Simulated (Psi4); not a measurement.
# Timings for AlHSF2: HF and MP2

AlHSF2 (SMILES [F][Al]([F])[SH]) has 5 atoms, and is taken here as neutral and with spin multiplicity 3, which need not be its ground state. A run at the MP2/aug-cc-pVDZ level (109 basis functions) took 23 s in Psi4, on 1 thread of an AMD EPYC 7R43 (Zen 3). Every run below took under a minute.

Neighbour distances: Al–S 2.15 Å, Al–F 1.64 Å, S–H 1.35 Å. Single points, computed with Psi4 1.11. Settings: aug-cc-pVDZ (109 functions); unrestricted. Each run used 1 thread of an AMD EPYC 7R43 (Zen 3).
- HF (also forces): 33 s; energy −838.94541 hartree, dipole 5.20 D
- MP2 (12 frozen orbitals): 23 s; energy −839.54427 hartree, correlation energy −0.59886 hartree

No ratio is drawn from the two times, since the runs differ in settings.

The MP2 run was launched with `python run.py`.

Times are wall-clock times, each measured once on a host shared with other jobs, which makes it rough. The results hold for the settings shown, and need not be converged.
